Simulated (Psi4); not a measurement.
The cost of calculations on C3H2O

C3H2O (SMILES O=C1[CH][CH+]1) has 6 atoms, and is taken here with a charge of +1 and with spin multiplicity 4, which need not be its ground state. A run at the B3LYP/6-311+G** level (100 basis functions) took 43 s in Psi4, on 1 thread of an Intel Xeon Platinum 8259CL (Cascade Lake).

Neighbour distances: C–O 1.15 Å, C–C 1.31 to 1.48 Å, C–H 1.08 Å. Single points, run with Psi4 1.11. Settings: 6-311+G** (100 functions); unrestricted. Each run used 1 thread of an Intel Xeon Platinum 8259CL (Cascade Lake).

Method  Energy (hartree)  Wall time  Notes
r²SCAN  −190.05935        1.7 min    also forces
B3LYP   −190.15243        43 s
PBE0    −189.93670        51 s       also forces

No ratio to r²SCAN is drawn for B3LYP or PBE0, because of different settings or possibly different loads on the hosts.

The B3LYP run was launched with:
    psi4 --qcschema job.json -n 1 --memory 1600MB

Times are wall-clock times, each measured once on a host shared with other jobs, which makes it rough. The results hold for the settings shown, and need not be converged.
